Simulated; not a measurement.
# Timings for InGeSi2H: HF and r²SCAN

InGeSi2H (SMILES [Ge]1[Si]2[In][Si]12.[H]) has 5 atoms, and is taken here as neutral and with spin multiplicity 3, which need not be its ground state. A run at the r²SCAN-D4/def2-SVP level (99 basis functions) needed 5.1 s, on 1 thread of an Intel Xeon 6975P-C (Granite Rapids). Every run below took under a minute.

Neighbour distances: In–Si 2.93 to 2.94 Å, Ge–Si 2.38 Å, Si–Si 2.62 Å. No bond of normal length joins InGeSi2 and H, which come within 2.32 Å. Single points, run with an electronic-structure code. Settings: unrestricted. Each one ran with 1 thread of an Intel Xeon 6975P-C (Granite Rapids).

| Method | Basis | Energy (hartree) | Wall time | Notes |
| --- | --- | --- | --- | --- |
| r²SCAN-D4 | def2-SVP (99 functions) | −2846.18932 | 5.1 s | no search from other starts; core potential |
| HF | STO-3G (64 functions) | −8306.12271 | 17 s |  |

No cost ratio is given, since the runs differ in settings. ⟨S²⟩ of the unrestricted determinant reaches 2.24, against 2.00 for a pure spin state.

The r²SCAN-D4/def2-SVP run was launched with `dft run input.yaml --threads 1 --pin off --max-ram 2610MiB --events-out events.jsonl --progress --plain --runs-dir runs`.

Times are wall-clock times, each measured once on a shared host, where other jobs can slow it. The program was a development build of December 2026, and later builds may differ in speed. Unless noted, its times include a search for a lower state from other starts. The results hold for the settings shown, and need not be converged.
